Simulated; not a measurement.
# Timings for C2H4BCl: PBE, CCSD(T) and more

C2H4BCl has 8 atoms, and is taken here as neutral and with spin multiplicity 1. A run at the CCSD(T)/def2-TZVPP level (191 basis functions) finished in 50 s, on 2 threads of an Arm Neoverse V2.

Neighbour distances include: C–Cl 1.83 Å, B–Cl 2.24 Å, C–C 1.50 Å, B–C 1.57 Å. Single points, run with an electronic-structure code. Settings: def2-TZVPP (191 functions). Each one ran with 2 threads of an Arm Neoverse V2.

| Method | Energy (hartree) | Correlation energy (hartree) | HOMO–LUMO gap (eV) | Wall time | Notes |
| --- | --- | --- | --- | --- | --- |
| PBE-D4 | −563.25918 | – | – | 2.0 s |  |
| r²SCAN-D4 | −563.49433 | – | – | 4.4 s |  |
| B3LYP-D4 | −563.62600 | – | – | 2.4 s |  |
| PBE0-D4 | −563.31212 | – | 4.53 | 2.6 s |  |
| ωB97M-V | −563.52063 | – | – | 8.0 s |  |
| CCSD(T) | −562.86529 | −0.68703 | – | 50 s | 8 frozen orbitals |

At the same numerical settings on the same kind of machine, r²SCAN-D4 took about 2.2 times as long as PBE-D4, ωB97M-V about 4.0 times and CCSD(T) about 25 times.

The CCSD(T) run was launched with `dft run in.yaml --threads 2 --pin off --events-out ev --progress --plain --max-ram 4352MiB`.

Times are wall-clock times, each measured once on a host shared with other jobs, which makes it rough. The times of the program are those of a development build of December 2026. Unless noted, its times include a search for a lower state from other starts. The results hold for the settings shown, and need not be converged.
